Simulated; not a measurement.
# The cost of calculations on C4H5FO

C4H5FO has 11 atoms, and is taken here as neutral and with spin multiplicity 1. A geometry optimisation at the PBE0-D4/STO-3G level (35 basis functions) needed 29 s, on 1 thread of an Arm Neoverse V2.

Neighbour distances at the start: C–F 1.36 Å, C–O 1.21 to 1.46 Å, C–C 1.35 to 1.53 Å, C–H 1.05 to 1.17 Å. Geometry optimisations, run with an electronic-structure code.

| Method | Basis | Energy (hartree) | Dipole (D) | Wall time | Hardware | Notes |
| --- | --- | --- | --- | --- | --- | --- |
| PBE | def2-SVP (109 functions) | −329.80004 | 0.76 | 18 s | 2 threads, Intel Xeon Platinum 8488C (Sapphire Rapids) |  |
| PBE0-D4 | STO-3G (35 functions) | −325.75590 | 0.79 | 29 s | 1 thread, Arm Neoverse V2 | unrestricted |

No ratio is drawn from the two times, since the runs differ in hardware and settings.

The PBE0-D4/STO-3G run was launched with `dft run input.yaml --threads 1 --pin off --max-ram 2048MiB --backend cpu --events-out ev --progress --plain --runs-dir out`.

Times are wall-clock times, each measured once on a shared host, where other jobs can slow it. The program was a development build of December 2026, and later builds may differ in speed. Unless noted, its times include a search for a lower state from other starts. Results belong to these settings; their convergence is not shown here.
